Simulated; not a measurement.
# What PBE and CCSD(T) cost for C2H6Cu

C2H6Cu (SMILES CC.[Cu+]) has 9 atoms, and is taken here with a charge of +1 and with spin multiplicity 1. A run at the CCSD(T)/def2-TZVPPD level (243 basis functions) finished in 24 s, on 4 threads of an Intel Xeon 6975P-C (Granite Rapids).

Neighbour distances: C–C 1.52 Å, C–H 1.09 to 1.13 Å. No bond of normal length joins Cu and C2H6, which come within 3.87 Å. Single points, computed with an electronic-structure code. Settings: def2-TZVPPD (243 functions). Each run used 4 threads of an Intel Xeon 6975P-C (Granite Rapids).

| Method | Energy (hartree) | Correlation energy (hartree) | HOMO–LUMO gap (eV) | Wall time | Notes |
| --- | --- | --- | --- | --- | --- |
| PBE-D4 | −1719.68518 | – | – | 1.6 s |  |
| r²SCAN-D4 | −1719.97560 | – | – | 2.4 s |  |
| B3LYP-D4 | −1720.11846 | – | – | 1.4 s |  |
| PBE0-D4 | −1719.71400 | – | 2.48 | 1.4 s |  |
| ωB97M-V | −1719.91433 | – | – | 3.2 s |  |
| CCSD(T) | −1718.76853 | −0.82179 | – | 24 s | 11 frozen orbitals |

On like hardware and at like settings, r²SCAN-D4 took about 1.5 times as long as PBE-D4, ωB97M-V about 2.1 times and CCSD(T) about 15 times.

The CCSD(T) run was launched with `dft run in.yaml --threads 4 --pin off --events-out ev --progress --plain --max-ram 9574MiB`.

Times are wall-clock times, each measured once on a host shared with other jobs, which makes it rough. The times of the program are those of a development build of December 2026. Unless noted, its times include a search for a lower state from other starts. The results hold for the settings shown, and need not be converged.
